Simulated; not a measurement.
# NiAl4: results and run times by method

The system is a crystal of composition NiAl4. A run at the r²SCAN level (10 atoms, 6×6×6 k mesh) took 24 s, on 1 thread of an Intel Xeon Platinum 8375C (Ice Lake). Every run below took under a minute.

Cell: 10 atoms, space group R-3c, edges of 5.418 Å, angles of 84.8°, 15.72 Å³ per atom. Single points with forces and stress, run with an electronic-structure code. Settings: a 6×6×6 k mesh; no spin polarisation. Each run used 1 thread of an Intel Xeon Platinum 8375C (Ice Lake).

| Method | Basis | Gap (eV) | Pressure (GPa) | Largest force (eV/Å) | Wall time |
| --- | --- | --- | --- | --- | --- |
| PBE | PAW, 420 eV | none | 0.0 | 0.004 | 8.6 s |
| r²SCAN | PAW, 500 eV | none | −2.9 | 0.043 | 24 s |

No cost ratio is given, since the runs differ in settings.

The r²SCAN run was launched with `dft run input.yaml --threads 1 --pin off --max-ram 2560MiB --backend cpu --events-out ev --progress --plain --runs-dir out`.

Each time is the wall time of a single run on a host shared with other jobs, which makes it rough. The times of the program are those of a development build of December 2026. Results belong to these settings; their convergence is not shown here.
